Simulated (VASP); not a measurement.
# Li3HS: results and run times by method

The system is a crystal of composition Li3HS. A relaxation of cell and atoms at the r²SCAN level (5 atoms, 8×8×8 k mesh) finished in 2.7 min in VASP, with 1 MPI rank on an AMD EPYC 9R45 (Zen 5). Every run below took under five minutes.

Starting cell: 5 atoms, space group Pm-3m, edges of 3.852 Å, angles of 90°, 11.43 Å³ per atom. Relaxations of cell and atoms, computed with VASP 6.6.1. Settings: plane waves to 600 eV with PAW (H, Li_sv, S); an 8×8×8 k mesh; no spin polarisation.

| Method | Relaxed volume (Å³/atom) | Gap (eV) | Wall time | Hardware |
| --- | --- | --- | --- | --- |
| LDA | 10.12 | 4.38 | 39 s | 1 MPI rank, AMD EPYC 7R13 (Zen 3) |
| PBEsol | 10.67 | 4.18 | 45 s | 1 MPI rank, AMD EPYC 7R13 (Zen 3) |
| r²SCAN | 10.79 | 5.09 | 2.7 min | 1 MPI rank, AMD EPYC 9R45 (Zen 5) |

No ratio to LDA is drawn for r²SCAN, since the runs differ in hardware. The cell relaxes to 10.79 Å³ per atom with r²SCAN, against 10.12 with LDA.

The r²SCAN run was launched with `mpirun -np 1 vasp_std > vasp.out`.

Times are wall-clock times, each measured once on a host shared with other jobs, which makes it rough. Gaps are read on the k mesh, which can miss the band edges. The results hold for the settings shown, and need not be converged.
